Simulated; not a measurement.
# What HF and r²SCAN cost for CHNaSiTe

CHNaSiTe (SMILES C1=[Si+][Na-][Te]1) has 5 atoms, and is taken here as neutral and with spin multiplicity 1. A run at the r²SCAN-D4/def2-SVP level (78 basis functions) needed 2.9 s, on 1 thread of an Arm Neoverse V1. Every run below took under ten seconds.

Neighbour distances include: Na–Te 2.91 Å, C–Te 2.14 Å, Na–Si 2.82 Å, Si–C 1.74 Å. Single points, run with an electronic-structure code. Each run used 1 thread of an Arm Neoverse V1.
- r²SCAN-D4 (def2-SVP, 78 functions; no search from other starts; core potential): 2.9 s; energy −758.31366 hartree
- HF (STO-3G, 51 functions): 0.70 s; energy −7030.49879 hartree

No ratio is drawn from the two times, since the runs differ in settings.

The r²SCAN-D4/def2-SVP run was launched with `dft run input.yaml --threads 1 --pin off --max-ram 2610MiB --events-out events.jsonl --progress --plain --runs-dir runs`.

Times are wall-clock times, each measured once on a host shared with other jobs, which makes it rough. The program was a development build of December 2026, and later builds may differ in speed. Unless noted, its times include a search for a lower state from other starts. The results hold for the settings shown, and need not be converged.
